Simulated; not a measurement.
# Li3Al: results and run times by method

The system is a crystal of composition Li3Al. A run at the r²SCAN level (4 atoms, 16×10×8 k mesh) finished in 3.7 min, on 1 thread of an Intel Xeon at 2.5 GHz (Skylake/Cascade Lake). Every run below took under five minutes.

Cell: 4 atoms, space group Pmmm, edges of 2.735, 4.448 and 5.669 Å, angles of 90°, 17.24 Å³ per atom. Single points with forces, stress, bands on a path, DOS, Bader charges and populations, run with an electronic-structure code. Settings: a 16×10×8 k mesh; no spin polarisation. Each run used 1 thread of an Intel Xeon at 2.5 GHz (Skylake/Cascade Lake).

| Method | Basis | Gap (eV) | Pressure (GPa) | Largest force (eV/Å) | Wall time | Notes |
| --- | --- | --- | --- | --- | --- | --- |
| PBE | PAW, 420 eV | none | 0.0 | 0.000 | 2.2 min | also fields on a grid |
| r²SCAN | PAW, 500 eV | none | 0.1 | 0.031 | 3.7 min |  |

No cost ratio is given, since the runs differ in settings.

The r²SCAN run was launched with `dft run input.yaml --threads 1 --pin off --max-ram 2560MiB --backend cpu --events-out ev --progress --plain --runs-dir out`.

Times are wall-clock times, each measured once on a host shared with other jobs, which makes it rough. The program was a development build of December 2026, and later builds may differ in speed. Results belong to these settings; their convergence is not shown here.
